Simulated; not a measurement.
# Timings for CH5GeS: BLYP, CCSD(T) and more

CH5GeS (SMILES C[S][GeH2]) has 8 atoms, and is taken here as neutral and with spin multiplicity 2. A run at the CCSD(T)/def2-TZVPP level (191 basis functions) finished in 2.4 min, on 4 threads of an Arm Neoverse V2. Every run below took under five minutes.

Neighbour distances: Ge–S 2.21 Å, C–S 1.81 Å, Ge–H 1.55 Å, C–H 1.09 Å. Single points, computed with an electronic-structure code. Settings: unrestricted. Each one ran with 4 threads of an Arm Neoverse V2.

| Method | Basis | Energy (hartree) | Correlation energy (hartree) | Dipole (D) | Wall time | Notes |
| --- | --- | --- | --- | --- | --- | --- |
| BLYP-D4 | def2-TZVPP (191 functions) | −2516.35403 | – | – | 1.9 s |  |
| revPBE-D4 | def2-TZVPP (191 functions) | −2516.09054 | – | – | 1.9 s |  |
| B97M-V | def2-TZVPP (191 functions) | −2515.82635 | – | – | 8.5 s |  |
| r²SCAN-D4 | def2-TZVPP (191 functions) | −2516.25550 | – | 1.48 | 5.0 s | also forces |
| HSE06-D4 | def2-TZVPP (191 functions) | −2515.85855 | – | – | 3.2 s |  |
| LC-ωPBE | def2-TZVPP (191 functions) | −2515.90149 | – | – | 2.7 s |  |
| PBE0-D4 | def2-TZVPP (191 functions) | −2515.86834 | – | – | 2.9 s |  |
| B2PLYP | def2-TZVPP (191 functions) | −2515.77510 | – | – | 4.1 s | 15 frozen orbitals |
| MP2 | def2-QZVPP (366 functions) | −2514.63071 | −0.88398 | – | 15 s | 15 frozen orbitals |
| RPA@PBE | def2-TZVPP (191 functions) | −2514.64243 | −1.00731 | – | 3.2 s | 15 frozen orbitals |
| CCSD(T) | def2-TZVPP (191 functions) | −2514.34934 | −0.65800 | – | 2.4 min | 15 frozen orbitals |

No ratio to BLYP-D4/def2-TZVPP is drawn for the higher levels, because of different settings or searches for a lower state.

The CCSD(T)/def2-TZVPP run was launched with `dft run in.yaml --threads 4 --pin off --events-out ev --progress --plain --max-ram 10444MiB`.

Times are wall-clock times, each measured once on a host shared with other jobs, which makes it rough. The program was a development build of December 2026, and later builds may differ in speed. Unless noted, its times include a search for a lower state from other starts. The results hold for the settings shown, and need not be converged.
